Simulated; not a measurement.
# C4H5BrSi at 3 levels of theory: results, times and hardware

C4H5BrSi (SMILES BrC1=C[SiH2]C=C1) has 11 atoms, and is taken here as neutral and with spin multiplicity 1. A run at the CCSD(T)/def2-SVP level (131 basis functions) took 11 s, on 2 threads of an Intel Xeon 6975P-C (Granite Rapids).

Neighbour distances include: C–Br 1.91 Å, Si–C 1.88 Å, C–C 1.35 to 1.49 Å, Si–H 1.49 Å. Single points, computed with an electronic-structure code. Hardware for each run: 2 threads of an Intel Xeon 6975P-C (Granite Rapids).
- MP2 (def2-TZVPP, 284 functions; 18 frozen orbitals): 9.3 s; energy −3016.78364 hartree, correlation energy −1.02431 hartree
- CCSD(T) (def2-SVP, 131 functions; 18 frozen orbitals): 11 s; energy −3016.09243 hartree, correlation energy −0.92280 hartree

No cost ratio is given, since the runs differ in settings.

Another geometry was used too. Neighbour distances include: C–Br 1.91 Å, Si–C 1.89 Å, C–C 1.33 to 1.46 Å, Si–H 1.46 Å. Single point, run with an electronic-structure code. Settings: def2-SVP (131 functions); no search from other starts. r²SCAN-D4 took 1.6 s on 2 threads of an Intel Xeon 6975P-C (Granite Rapids). Result: energy −3018.39752 hartree, HOMO–LUMO gap 3.47 eV.

The CCSD(T)/def2-SVP run was launched with `dft run input.yaml --threads 2 --pin off --max-ram 5220MiB --events-out events.jsonl --progress --plain --runs-dir runs`.

Times are wall-clock times, each measured once on a shared host, where other jobs can slow it. The times of the program are those of a development build of December 2026. Unless noted, its times include a search for a lower state from other starts. Results belong to these settings; their convergence is not shown here.
